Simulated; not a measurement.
What HF and r²SCAN cost for ZrSiH6O4

ZrSiH6O4 has 12 atoms, and is taken here as neutral and with spin multiplicity 1. A run at the r²SCAN-D4/def2-SVP level (135 basis functions) finished in 1.3 s, on 2 threads of an AMD EPYC 9R45 (Zen 5). Every run below took under ten seconds.

Neighbour distances include: Zr–Si 2.91 Å, Zr–O 1.89 to 2.40 Å, Si–O 1.58 to 1.69 Å, Zr–H 1.83 to 2.37 Å. Single points, run with an electronic-structure code. Hardware for each run: 2 threads of an AMD EPYC 9R45 (Zen 5).

Method     Basis                     Energy (hartree)  Wall time  Notes
r²SCAN-D4  def2-SVP (135 functions)  −640.79982        1.3 s      no search from other starts; core potential
HF         STO-3G (62 functions)     −4087.91294       0.38 s

No cost ratio is given, since the runs differ in settings.

The r²SCAN-D4/def2-SVP run was launched with:
    dft run input.yaml --threads 2 --pin off --max-ram 4350MiB --events-out events.jsonl --progress --plain --runs-dir runs

Each time is the wall time of a single run on a host shared with other jobs, which makes it rough. The program was a development build of December 2026, and later builds may differ in speed. Unless noted, its times include a search for a lower state from other starts. The results hold for the settings shown, and need not be converged.
